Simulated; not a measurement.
C2H6AlInO: results and run times by method

C2H6AlInO has 11 atoms, and is taken here as neutral and with spin multiplicity 1. A run at the r²SCAN-D4/def2-SVP level (116 basis functions) took 1.4 s, on 2 threads of an Intel Xeon 6975P-C (Granite Rapids).

Neighbour distances include: In–Al 3.25 Å, In–C 2.34 Å, Al–O 1.64 Å, Al–C 1.98 Å. Single points, run with an electronic-structure code. Each run used 2 threads of an Intel Xeon 6975P-C (Granite Rapids).

Method     Basis                     Energy (hartree)  Wall time  Notes
r²SCAN-D4  def2-SVP (116 functions)  −587.38486        1.4 s      no search from other starts; core potential
HF         STO-3G (57 functions)     −6073.97955       0.36 s

No ratio is drawn from the two times, since the runs differ in settings.

The r²SCAN-D4/def2-SVP run was launched with:
    dft run input.yaml --threads 2 --pin off --max-ram 4350MiB --events-out events.jsonl --progress --plain --runs-dir runs

Each time is the wall time of a single run on a shared host, where other jobs can slow it. The times of the program are those of a development build of December 2026. Unless noted, its times include a search for a lower state from other starts. Results belong to these settings; their convergence is not shown here.
